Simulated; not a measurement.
What PBE and CCSD(T) cost for ZrN4H10O

ZrN4H10O has 16 atoms, and is taken here as neutral and with spin multiplicity 1. A run at the CCSD(T)/def2-TZVPP level needed 4.7 min, on 8 threads of an Intel Xeon 6975P-C (Granite Rapids). Every run below took under five minutes.

Neighbour distances include: Zr–O 2.53 Å, Zr–N 2.04 to 2.09 Å, Zr–H 2.57 Å, O–H 0.98 Å. Single points, computed with an electronic-structure code. Settings: def2-TZVPP; core potential. Hardware for each run: 8 threads of an Intel Xeon 6975P-C (Granite Rapids).

Method     Energy (hartree)  Dipole (D)  Wall time  Notes
PBE-D4     −347.29623        1.22        1.7 s      also forces
r²SCAN-D4  −347.48968        1.21        2.7 s      also forces
B3LYP-D4   −347.66956        1.23        3.0 s      also forces
PBE0-D4    −347.27620        1.23        3.1 s      also forces
ωB97M-V    −347.41593        1.20        6.1 s      also forces
B2PLYP     −347.31284        –           3.9 s
MP2        −346.82026        –           2.9 s
CCSD(T)    −346.90987        –           4.7 min

With matching settings and hardware, r²SCAN-D4 took about 1.6 times as long as PBE-D4, and ωB97M-V about 3.7 times. No ratio to PBE-D4 is drawn for B2PLYP, MP2 or CCSD(T), since the runs differ in settings.

The CCSD(T) run was launched with:
    dft run input.yaml --threads 8 --pin off --max-ram 18432MiB --backend cpu --events-out ev --progress --plain --runs-dir out

Times are wall-clock times, each measured once on a shared host, where other jobs can slow it. The program was a development build of December 2026, and later builds may differ in speed. Unless noted, its times include a search for a lower state from other starts. Results belong to these settings; their convergence is not shown here.
